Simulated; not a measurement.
# SiNH6S: results and run times by method

SiNH6S (SMILES [NH3+][SiH2]S) has 9 atoms, and is taken here with a charge of +1 and with spin multiplicity 1. A run at the CCSD(T)/def2-TZVPP level (199 basis functions) needed 46 s, on 2 threads of an Intel Xeon Platinum 8375C (Ice Lake).

Neighbour distances include: Si–S 2.08 Å, Si–N 1.91 Å, S–H 1.35 Å, Si–H 1.47 Å. Single points, computed with an electronic-structure code. Settings: def2-TZVPP (199 functions). Hardware for each run: 2 threads of an Intel Xeon Platinum 8375C (Ice Lake).

| Method | Energy (hartree) | Correlation energy (hartree) | HOMO–LUMO gap (eV) | Wall time | Notes |
| --- | --- | --- | --- | --- | --- |
| PBE-D4 | −745.50215 | – | – | 2.8 s |  |
| r²SCAN-D4 | −745.80910 | – | – | 4.0 s |  |
| B3LYP-D4 | −745.94658 | – | – | 3.7 s |  |
| PBE0-D4 | −745.57161 | – | 7.39 | 3.5 s |  |
| ωB97M-V | −745.81606 | – | – | 10 s |  |
| CCSD(T) | −744.86835 | −0.58469 | – | 46 s | 11 frozen orbitals |

At the same numerical settings on the same kind of machine, r²SCAN-D4 took about 1.5 times as long as PBE-D4, ωB97M-V about 3.6 times and CCSD(T) about 17 times.

The CCSD(T) run was launched with `dft run in.yaml --threads 2 --pin off --events-out ev --progress --plain --max-ram 4352MiB`.

Times are wall-clock times, each measured once on a shared host, where other jobs can slow it. The program was a development build of December 2026, and later builds may differ in speed. Unless noted, its times include a search for a lower state from other starts. Results belong to these settings; their convergence is not shown here.
